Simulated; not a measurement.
What PBE and r²SCAN cost for NiF4

The system is a crystal of composition NiF4. A run at the r²SCAN level (10 atoms, 8×8×6 k mesh) took 2.9 min, on 4 threads of an Intel Xeon at 2.5 GHz (Skylake/Cascade Lake). Every run below took under five minutes.

Cell: 10 atoms, space group P-42_1m, edges of 4.529, 4.529 and 6.016 Å, angles of 90°, 12.34 Å³ per atom. Single points with forces and stress, computed with an electronic-structure code. Settings: no spin polarisation. Each run used 4 threads of an Intel Xeon at 2.5 GHz (Skylake/Cascade Lake).

Method  Basis        k mesh  Gap (eV)  Pressure (GPa)  Largest force (eV/Å)  Wall time  Notes
PBE     PAW, 420 eV  6×6×4   0.22      0.2             0.071                 8.8 s
r²SCAN  PAW, 500 eV  8×8×6   0.66      −6.5            0.693                 2.9 min    also bands on a path, DOS, Bader charges, populations and fields on a grid

No ratio is drawn from the two times, since the runs differ in settings.

The r²SCAN run was launched with:
    dft run input.yaml --threads 4 --pin off --max-ram 8192MiB --backend cpu --events-out ev --progress --plain --runs-dir out

Times are wall-clock times, each measured once on a shared host, where other jobs can slow it. The times of the program are those of a development build of December 2026. Gaps are read on the k mesh, which can miss the band edges. Results belong to these settings; their convergence is not shown here.
